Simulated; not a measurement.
# Timings for Hf3O6: PBE, MP2 and more

Hf3O6 has 9 atoms, and is taken here as neutral and with spin multiplicity 1. A run at the MP2/def2-TZVP level (306 basis functions) finished in 6.0 s, on 4 threads of an Intel Xeon 6975P-C (Granite Rapids), building on an earlier run.

Neighbour distances: Hf–Hf 3.65 to 3.66 Å, Hf–O 1.79 to 1.98 Å. Single points, computed with an electronic-structure code. Settings: def2-TZVP (306 functions); no search from other starts; core potential; started from an earlier run. Each one ran with 4 threads of an Intel Xeon 6975P-C (Granite Rapids).

| Method | Energy (hartree) | Correlation energy (hartree) | HOMO–LUMO gap (eV) | Dipole (D) | Wall time | Notes |
| --- | --- | --- | --- | --- | --- | --- |
| LDA | −592.59587 | – | 2.46 | – | 1.6 s |  |
| PBE-D4 | −595.70859 | – | 2.39 | – | 2.5 s |  |
| r²SCAN-D4 | −595.94117 | – | 3.02 | – | 4.6 s |  |
| LC-ωPBE | −595.81065 | – | 9.00 | – | 3.9 s |  |
| PBE0-D4 | −595.54668 | – | 4.45 | 5.24 | 8.0 s | also forces |
| MP2 | −594.53224 | −2.32260 | – | – | 6.0 s | 6 frozen orbitals |

No ratio to PBE-D4 is drawn for the higher levels, because of different settings or a start from an earlier run.

The MP2 run was launched with `dft run in.yaml --threads 4 --pin off --events-out ev --progress --plain --max-ram 6963MiB`.

Each time is the wall time of a single run on a shared host, where other jobs can slow it. The program was a development build of December 2026, and later builds may differ in speed. Results belong to these settings; their convergence is not shown here.
